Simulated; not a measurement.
What revPBE and BHLYP cost for GaBH4SeS

GaBH4SeS has 8 atoms, and is taken here with a charge of +1 and with spin multiplicity 2. A run at the BHLYP-D3(BJ)-ATM/def2-TZVPD level (230 basis functions) needed 47 s, on 4 threads of an Arm Neoverse V2. Every run below took under a minute.

Neighbour distances include: Ga–S 2.21 Å, B–Se 1.90 Å, Ga–B 2.08 Å, Se–H 1.47 Å. Single point, computed with an electronic-structure code. Settings: def2-TZVPD (230 functions); restricted open-shell. BHLYP-D3(BJ)-ATM took 47 s on 4 threads of an Arm Neoverse V2. Result: energy −4751.51824 hartree.

Another geometry was used too. Neighbour distances include: Ga–S 2.20 Å, B–Se 2.08 Å, Ga–B 1.81 Å, Se–H 1.65 Å. The geometry need not be a minimum. Single point with forces, computed with an electronic-structure code. Settings: def2-TZVP (188 functions); unrestricted; density fitting. revPBE took 38 s on 4 threads of an Arm Neoverse V2. Result: energy −4751.10507 hartree.

The BHLYP-D3(BJ)-ATM/def2-TZVPD run was launched with:
    dft run in.yaml --threads 4 --pin off --events-out ev --progress --plain --max-ram 10444MiB

Times are wall-clock times, each measured once on a host shared with other jobs, which makes it rough. The times of the program are those of a development build of December 2026. Unless noted, its times include a search for a lower state from other starts. The results hold for the settings shown, and need not be converged.
